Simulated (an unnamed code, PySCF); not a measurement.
# What PBE and full CI cost for AlH2Br

AlH2Br (SMILES [AlH2][Br]) has 4 atoms, and is taken here as neutral and with spin multiplicity 3, which need not be its ground state. A run at the full CI/STO-3G level (29 basis functions) needed 14 s in the unnamed code, on 1 thread of an Arm Neoverse V1.

Neighbour distances: Al–Br 2.26 Å, Al–H 1.58 Å. Single points, run with the unnamed code. Settings: STO-3G (29 functions); unrestricted. Each one ran with 1 thread of an Arm Neoverse V1.

| Method | Energy (hartree) | Correlation energy (hartree) | Wall time | Notes |
| --- | --- | --- | --- | --- |
| PBE | −2785.91292 | – | 3.3 s |  |
| SVWN5 | −2781.64002 | – | 1.8 s |  |
| r²SCAN | −2786.56364 | – | 9.9 s |  |
| HF | −2784.61012 | – | 0.95 s |  |
| HSE06 | −2786.15602 | – | 3.9 s |  |
| PBE0 | −2786.16107 | – | 3.0 s |  |
| ωB97M-V | −2786.59136 | – | 34 s |  |
| B2PLYP | −2786.01765 | – | 4.2 s | 14 frozen orbitals |
| MP2 | −2784.63961 | −0.02948 | 2.5 s | 14 frozen orbitals |
| RPA@PBE | −2784.72410 | −0.13843 | 5.1 s | 14 frozen orbitals |
| CCSD(T) | −2784.66432 | −0.05420 | 2.7 s | 14 frozen orbitals |
| CCSDT | −2784.66553 | −0.05541 | 4.5 s | 14 frozen orbitals |
| CCSDT(Q) | −2784.66557 | −0.05545 | 5.4 s | 14 frozen orbitals |
| full CI | −2784.66557 | – | 14 s | 14 frozen orbitals |

No ratio to PBE is drawn for the higher levels, because of different settings or searches for a lower state. CCSDT(Q) lies 1.25 millihartree below CCSD(T). The T1 diagnostic reaches 0.057, so coupled cluster is less dependable here than usual.

The geometry is the same as above. Single points, run with PySCF 2.14.0. Settings: STO-3G (29 functions); unrestricted. Hardware for each run: 1 thread of an Arm Neoverse V2.

| Method | Energy (hartree) | Dipole (D) | Notes |
| --- | --- | --- | --- |
| PBE | −2785.91291 | 0.01 |  |
| r²SCAN | −2786.56357 | 0.12 |  |
| PBE0 | −2786.11808 | 0.65 |  |
| B2PLYP | −2785.97918 | – | 14 frozen orbitals |

The full CI run was launched with `dft run in.yaml --threads 1 --pin off --max-ram 2610MiB --events-out events.jsonl --progress --plain --runs-dir runs`.

Times are wall-clock times, each measured once on a shared host, where other jobs can slow it. The times of the unnamed code are those of a development build of December 2026. Unless noted, its times include a search for a lower state from other starts. The results hold for the settings shown, and need not be converged.
